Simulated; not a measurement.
# The cost of calculations on NaLi3S2

The system is a periodic cell of composition NaLi3S2. A run at the r²SCAN level (96 atoms, 1×1×1 shifted k mesh) needed 17 s, on one NVIDIA H100 GPU and 4 threads of an AMD EPYC 7R13 (Zen 3).

Cell: 96 atoms, space group P1, edges of 11.784 Å, angles of 90°, 17.04 Å³ per atom. Single point with forces, populations and analysis of states, computed with an electronic-structure code. Settings: plane waves to 500 eV with PAW; a 1×1×1 shifted k mesh; no spin polarisation; symmetry off. r²SCAN took 17 s on one NVIDIA H100 GPU and 4 threads of an AMD EPYC 7R13 (Zen 3). Result: gap 4.34 eV, largest force 0.085 eV/Å.

Starting cell: 96 atoms, space group P1, edges of 11.735 Å, angles of 90°, 16.84 Å³ per atom. Relaxation of the atoms and part of the cell, computed with an electronic-structure code. Further output: populations. Settings: plane waves to 420 eV with PAW; a 1×1×1 shifted k mesh; no spin polarisation; symmetry off. PBEsol took 21 s on one NVIDIA H100 GPU and 4 threads of an AMD EPYC 7R13 (Zen 3). Result: relaxed volume 17.04 Å³/atom, gap 3.74 eV.

The r²SCAN run was launched with `dft run in.yaml --threads 4 --pin off --max-ram 61750MiB --runs-dir r --events-out ev --progress --plain --backend cuda --devices 0, --max-vram 37GiB`.

Each time is the wall time of a single run on a shared host, where other jobs can slow it. Other jobs may have used the GPU too. The times of the program are those of a development build of December 2026. Gaps are read on the k mesh, which can miss the band edges. Results belong to these settings; their convergence is not shown here.
